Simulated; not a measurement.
# TbScSi2 at 2 levels of theory: results, times and hardware

The system is a crystal of composition TbScSi2. A run at the r²SCAN level (4 atoms, 4×4×4 k mesh) finished in 29 s, on 4 threads of an Intel Xeon 6975P-C (Granite Rapids).

Cell: 4 atoms, space group Amm2, edges of 3.792, 5.557 and 5.557 Å, angles of 43.9°, 90° and 90°, 20.29 Å³ per atom. Single points with forces, stress, DOS, populations and fields on a grid, computed with an electronic-structure code. Settings: a 4×4×4 k mesh; no spin polarisation. Each one ran with 4 threads of an Intel Xeon 6975P-C (Granite Rapids).
- PBE (plane waves to 420 eV with PAW): 3.6 s; no gap, pressure −0.9 GPa, largest force 0.242 eV/Å
- r²SCAN (plane waves to 500 eV with PAW): 29 s; no gap, pressure −0.6 GPa, largest force 0.201 eV/Å

No ratio is drawn from the two times, since the runs differ in settings.

The r²SCAN run was launched with `dft run input.yaml --threads 4 --pin off --max-ram 8192MiB --backend cpu --events-out ev --progress --plain --runs-dir out`.

Each time is the wall time of a single run on a host shared with other jobs, which makes it rough. The program was a development build of December 2026, and later builds may differ in speed. Results belong to these settings; their convergence is not shown here.
